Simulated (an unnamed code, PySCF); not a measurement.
# Timings for C7H8O2S: LDA, CCSD(T) and more

C7H8O2S (SMILES CS(=O)(=O)c1ccccc1) has 18 atoms, and is taken here as neutral and with spin multiplicity 1. A run at the CCSD(T)/def2-TZVPP level (433 basis functions) took 21 s in the unnamed code, on one NVIDIA H100 GPU and 4 threads of an AMD EPYC 7R13 (Zen 3).

Neighbour distances: S–O 1.44 Å, C–S 1.77 Å, C–C 1.39 Å, C–H 1.08 to 1.09 Å. Single points, run with the unnamed code. Hardware for each run: one NVIDIA H100 GPU and 4 threads of an AMD EPYC 7R13 (Zen 3).

| Method | Basis | Energy (hartree) | Correlation energy (hartree) | HOMO–LUMO gap (eV) | Dipole (D) | Wall time | Notes |
| --- | --- | --- | --- | --- | --- | --- | --- |
| LDA | def2-TZVPP (433 functions) | −815.44527 | – | 4.63 | – | 1.7 s |  |
| BLYP-D4 | def2-TZVPP (433 functions) | −820.26361 | – | 4.69 | – | 2.4 s |  |
| B97M-V | def2-TZVPP (433 functions) | −820.24199 | – | 5.14 | – | 3.5 s |  |
| r²SCAN-D4 | def2-TZVPP (433 functions) | −820.12265 | – | 5.08 | 4.78 | 3.1 s | also forces |
| BHLYP-D4 | def2-TZVPP (433 functions) | −820.13778 | – | 8.44 | – | 2.6 s |  |
| HSE06-D4 | def2-TZVPP (433 functions) | −819.73153 | – | 5.87 | – | 3.6 s |  |
| PBE0-D4 | def2-TZVPP (433 functions) | −819.76195 | – | 6.64 | – | 2.9 s |  |
| B2PLYP | def2-TZVPP (433 functions) | −819.90166 | – | – | – | 3.4 s | 14 frozen orbitals |
| MP2 | def2-QZVPP (823 functions) | −819.07417 | −1.90304 | – | – | 7.5 s | 14 frozen orbitals |
| RPA@PBE | def2-TZVPP (433 functions) | −819.80434 | −2.77666 | – | – | 3.0 s | 14 frozen orbitals |
| CCSD(T) | def2-TZVPP (433 functions) | −819.03244 | −1.89322 | – | – | 21 s | 14 frozen orbitals |

No ratio to LDA/def2-TZVPP is drawn for the higher levels, because of different settings or a GPU on a shared host.

Another geometry was used too. Neighbour distances: S–O 1.44 Å, C–S 1.79 to 1.82 Å, C–C 1.38 to 1.39 Å, C–H 1.08 Å. NMR calculations, run with PySCF 2.14.0 (with in-house routines). Settings: density fitting. Each one ran with 1 thread of an Arm Neoverse V2.

| Method | Basis | Mean C shielding (ppm) | Mean H shielding (ppm) | HOMO–LUMO gap (eV) | Notes |
| --- | --- | --- | --- | --- | --- |
| BP86 | cc-pVDZ (184 functions) | 78.3 | 26.02 | 4.63 |  |
| PBE0 | pcSseg-1 (217 functions) | 61.4 | 25.56 | 6.74 | continuum solvent, chloroform; also field gradients |

The CCSD(T)/def2-TZVPP run was launched with `dft run in.yaml --threads 4 --pin off --events-out ev --progress --plain --max-ram 63488MiB --backend cuda --devices 0, --max-vram 37GiB`.

Each time is the wall time of a single run on a host shared with other jobs, which makes it rough. Other jobs may have used the GPU too. The unnamed code was a development build of December 2026, and later builds may differ in speed. Unless noted, its times include a search for a lower state from other starts. The results hold for the settings shown, and need not be converged.
